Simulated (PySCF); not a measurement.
# How long does PBE0 take for CH3Br?

CH3Br (SMILES [Br-].[CH3]) has 5 atoms, and is taken here with a charge of −1 and with spin multiplicity 2. A run at the PBE0-D3(BJ)/def2-QZVP level (222 basis functions) finished in 7.2 s in PySCF, on 1 thread of an Arm Neoverse V1. Every run below took under ten seconds.

Neighbour distances: C–H 1.09 Å. No bond of normal length joins CH3 and Br, which come within 3.32 Å. Single points, run with PySCF 2.14.0 (with in-house routines). Settings: unrestricted; density fitting. Hardware for each run: 1 thread of an Arm Neoverse V1.

| Method | Basis | Energy (hartree) | Wall time |
| --- | --- | --- | --- |
| BLYP-D3(BJ) | ma-def2-TZVP (105 functions) | −2614.10094 | 3.9 s |
| OPBE | ma-def2-TZVP (105 functions) | −2614.81207 | 3.9 s |
| BHandHLYP | ma-def2-TZVP (105 functions) | −2614.05991 | 2.2 s |
| CAM-B3LYP-D3(BJ) | ma-def2-TZVP (105 functions) | −2614.19861 | 2.8 s |
| PBE0-D3(BJ) | ma-def2-TZVP (105 functions) | −2613.74231 | 2.4 s |
| PBE0-D3(BJ) | def2-QZVP (222 functions) | −2613.79533 | 7.2 s |

No ratio to BLYP-D3(BJ)/ma-def2-TZVP is drawn for the higher levels, because of different settings or a very short run. The highest filled level lies above zero in at least one run, where the extra charge is then held only by the finite basis.

Times are wall-clock times, each measured once on a shared host, where other jobs can slow it. The results hold for the settings shown, and need not be converged.
